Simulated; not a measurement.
# CH2ClGaSi at 2 levels of theory: results, times and hardware

CH2ClGaSi (SMILES C=[Si-][Ga+][Cl]) has 6 atoms, and is taken here as neutral and with spin multiplicity 1. A run at the r²SCAN-D4/def2-SVP level (92 basis functions) finished in 1.8 s, on 2 threads of an Arm Neoverse V1. Every run below took under ten seconds.

Neighbour distances: Ga–Cl 2.26 Å, Ga–Si 2.81 Å, Si–C 1.76 Å, C–H 1.08 Å. Single points, run with an electronic-structure code. Each run used 2 threads of an Arm Neoverse V1.
- r²SCAN-D4 (def2-SVP, 92 functions; no search from other starts): 1.8 s; energy −2713.23251 hartree
- HF (STO-3G, 43 functions): 1.0 s; energy −2679.52189 hartree

No ratio is drawn from the two times, since the runs differ in settings.

The r²SCAN-D4/def2-SVP run was launched with `dft run input.yaml --threads 2 --pin off --max-ram 4350MiB --events-out events.jsonl --progress --plain --runs-dir runs`.

Times are wall-clock times, each measured once on a shared host, where other jobs can slow it. The program was a development build of December 2026, and later builds may differ in speed. Unless noted, its times include a search for a lower state from other starts. The results hold for the settings shown, and need not be converged.
